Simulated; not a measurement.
# What PBE and r²SCAN cost for Cs3Au3

The system is a slab of composition Cs3Au3. A run at the r²SCAN level (6 atoms, 6×6×1 k mesh) took 36 s, on 1 thread of an Intel Xeon Platinum 8581C (Emerald Rapids).

Cell: 6 atoms, edges of 4.373, 4.373 and 25.932 Å, angles of 90°. Single points with forces and stress, computed with an electronic-structure code. Settings: no spin polarisation. Each one ran with 1 thread of an Intel Xeon Platinum 8581C (Emerald Rapids).

| Method | Basis | k mesh | Gap (eV) | Largest force (eV/Å) | Wall time |
| --- | --- | --- | --- | --- | --- |
| PBE | PAW, 420 eV | 9×9×1 | none | 0.361 | 25 s |
| r²SCAN | PAW, 500 eV | 6×6×1 | none | 0.376 | 36 s |

No cost ratio is given, since the runs differ in settings.

The r²SCAN run was launched with `dft run input.yaml --threads 1 --pin off --max-ram 3072MiB --backend cpu --events-out ev --progress --plain --runs-dir out`.

Times are wall-clock times, each measured once on a host shared with other jobs, which makes it rough. The program was a development build of December 2026, and later builds may differ in speed. The results hold for the settings shown, and need not be converged.
